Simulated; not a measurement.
# GaBH6 at 3 levels of theory: results, times and hardware

GaBH6 has 8 atoms, and is taken here as neutral and with spin multiplicity 3, which need not be its ground state. A run at the PBE0-D4/def2-TZVP level (115 basis functions) needed 1.4 s, on 4 threads of an Arm Neoverse V2. Every run below took under ten seconds.

Neighbour distances: Ga–B 2.19 Å, Ga–H 1.55 to 1.77 Å, B–H 1.19 to 1.29 Å. Single points, computed with an electronic-structure code. Settings: def2-TZVP (115 functions); unrestricted; no search from other starts. Each run used 4 threads of an Arm Neoverse V2.
- PBE-D4 (started from an earlier run): 1.2 s; energy −1952.74345 hartree
- r²SCAN-D4 (started from an earlier run): 2.7 s; energy −1953.05581 hartree
- PBE0-D4: 1.4 s; energy −1952.78177 hartree

No ratio to PBE-D4 is drawn for r²SCAN-D4 or PBE0-D4, because of different settings or a start from an earlier run.

The PBE0-D4 run was launched with `dft run in.yaml --threads 4 --pin off --events-out ev --progress --plain --max-ram 3916MiB`.

Each time is the wall time of a single run on a host shared with other jobs, which makes it rough. The times of the program are those of a development build of December 2026. The results hold for the settings shown, and need not be converged.
